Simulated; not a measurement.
What PBE and HSE06 cost for AlSb

The system is a periodic cell of composition AlSb. A run at the HSE06 level (32 atoms, 1×1×1 shifted k mesh) finished in 45 s, on 8 threads of an Intel Xeon Platinum 8488C (Sapphire Rapids). Every run below took under a minute.

Cell: 32 atoms, space group F-43m, edges of 10.700 Å, angles of 109.5°, 29.47 Å³ per atom. Single points with forces, computed with an electronic-structure code. Settings: no spin polarisation. Hardware for each run: 8 threads of an Intel Xeon Platinum 8488C (Sapphire Rapids).

Method  Basis                         k mesh         Gap (eV)  Wall time
PBE     PAW (an earlier set), 420 eV  2×2×2 shifted  1.82      6.4 s
r²SCAN  PAW (an earlier set), 500 eV  1×1×1 shifted  2.67      7.5 s
HSE06   PAW (an earlier set), 420 eV  1×1×1 shifted  –         45 s

No ratio to PBE is drawn for r²SCAN or HSE06, since the runs differ in settings. At one k point in this cell, the results of HSE06 may be off.

The HSE06 run was launched with:
    dft run input.yaml --threads 8 --pin off --max-ram 18841MiB --backend cpu --events-out ev --progress --plain --runs-dir out

Times are wall-clock times, each measured once on a host shared with other jobs, which makes it rough. The times of the program are those of a development build of December 2026. Gaps are read on the k mesh, which can miss the band edges. The 1×1×1 mesh is coarse, and a denser one would cost more. Results belong to these settings; their convergence is not shown here.
